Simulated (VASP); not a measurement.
# The cost of calculations on Au2Pb

The system is a crystal of composition Au2Pb. A run at the r²SCAN level (3 atoms, 9×9×9 k mesh) took 3.7 min in VASP, with 1 MPI rank on an Intel Xeon (Emerald Rapids). Every run below took under five minutes.

Starting cell: 3 atoms, space group Fm-3m, edges of 4.918 Å, angles of 60°, 28.04 Å³ per atom. Relaxation of cell and atoms, computed with VASP 6.6.1. Settings: plane waves to 500 eV with PAW (Au, Pb_d); a 6×6×6 k mesh; no spin polarisation. PBE took 75 s with 1 MPI rank on an Intel Xeon (Emerald Rapids). Result: relaxed volume 26.39 Å³/atom, no gap.

Another cell: 3 atoms, space group Fm-3m, edges of 4.644 Å, angles of 60°, 23.61 Å³ per atom. Single point with fields on a grid, run with VASP 6.6.1. Settings: plane waves to 550 eV with PAW (Au, Pb_d); a 9×9×9 k mesh; no spin polarisation. r²SCAN took 3.7 min with 1 MPI rank on an Intel Xeon (Emerald Rapids). Result: no gap, pressure 3.2 GPa.

The time of r²SCAN includes a first step with PBE, which took 45 s.

Each step of the r²SCAN run was launched with `mpirun -np 1 vasp_std > vasp.out`.

Times are wall-clock times, each measured once on a host shared with other jobs, which makes it rough. The results hold for the settings shown, and need not be converged.
